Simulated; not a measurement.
# What PBE and CCSDTQ cost for GeP

GeP has 2 atoms, and is taken here with a charge of −1 and with spin multiplicity 1. A run at the CCSDTQ/aug-cc-pVDZ level (63 basis functions) took 15 s, on one NVIDIA H100 GPU and 2 threads of an AMD EPYC 7R13 (Zen 3). Every run below took under a minute.

Neighbour distances: Ge–P 2.06 Å. Single points, computed with an electronic-structure code.

| Method | Basis | Energy (hartree) | Correlation energy (hartree) | Wall time | Hardware | Notes |
| --- | --- | --- | --- | --- | --- | --- |
| LDA | aug-cc-pVTZ (109 functions) | −2414.04800 | – | 1.3 s | 1 thread, AMD EPYC 7R13 (Zen 3) | unrestricted |
| PBE | aug-cc-pVTZ (109 functions) | −2417.98594 | – | 2.7 s | 1 thread, AMD EPYC 7R13 (Zen 3) | unrestricted |
| r²SCAN | aug-cc-pVTZ (109 functions) | −2418.41594 | – | 6.5 s | 1 thread, AMD EPYC 7R13 (Zen 3) | unrestricted |
| HF | aug-cc-pVTZ (109 functions) | −2416.18097 | – | 15 s | 1 thread, AMD EPYC 7R13 (Zen 3) | unrestricted |
| B3LYP | aug-cc-pVTZ (109 functions) | −2418.51901 | – | 4.0 s | 1 thread, AMD EPYC 7R13 (Zen 3) | unrestricted |
| PBE0 | aug-cc-pVTZ (109 functions) | −2418.05934 | – | 4.3 s | 1 thread, AMD EPYC 7R13 (Zen 3) | unrestricted |
| ωB97M-V | aug-cc-pVTZ (109 functions) | −2418.31767 | – | 16 s | 1 thread, AMD EPYC 7R13 (Zen 3) | unrestricted |
| B2PLYP | aug-cc-pVTZ (109 functions) | −2417.92430 | – | 9.5 s | 1 thread, AMD EPYC 7R13 (Zen 3) | 19 frozen orbitals; unrestricted |
| RPA@PBE | aug-cc-pVTZ (109 functions) | −2416.58021 | −0.43340 | 3.5 s | 1 thread, AMD EPYC 7R13 (Zen 3) | 19 frozen orbitals; unrestricted |
| CCSD(T) | aug-cc-pVTZ (109 functions) | −2416.46610 | −0.28511 | 19 s | 1 × NVIDIA H100 + 2 threads, AMD EPYC 7R13 (Zen 3) | 19 frozen orbitals; unrestricted |
| CCSDT(Q) | aug-cc-pVTZ (109 functions) | −2416.47065 | −0.29382 | 13 s | 1 × NVIDIA H100 + 2 threads, AMD EPYC 7R13 (Zen 3) | 19 frozen orbitals |
| CCSDTQ | aug-cc-pVDZ (63 functions) | −2416.34680 | −0.24764 | 15 s | 1 × NVIDIA H100 + 2 threads, AMD EPYC 7R13 (Zen 3) | 19 frozen orbitals |

No ratio to PBE/aug-cc-pVTZ is drawn for the higher levels, because of different hardware or settings or searches for a lower state. ⟨S²⟩ of the unrestricted determinant reaches 0.59, against 0.00 for a pure spin state. The T1 diagnostic reaches 0.091, so coupled cluster is less dependable here than usual. A busy host probably lengthened the run of CCSDTQ/aug-cc-pVDZ.

The CCSDTQ/aug-cc-pVDZ run was launched with `dft run in.yaml --threads 2 --pin off --events-out ev --progress --plain --max-ram 24576MiB --backend cuda --devices 0, --max-vram 18GiB`.

Times are wall-clock times, each measured once on a shared host, where other jobs can slow it. Other jobs may have used the GPU too. The times of the program are those of a development build of December 2026. Unless noted, its times include a search for a lower state from other starts. Results belong to these settings; their convergence is not shown here.
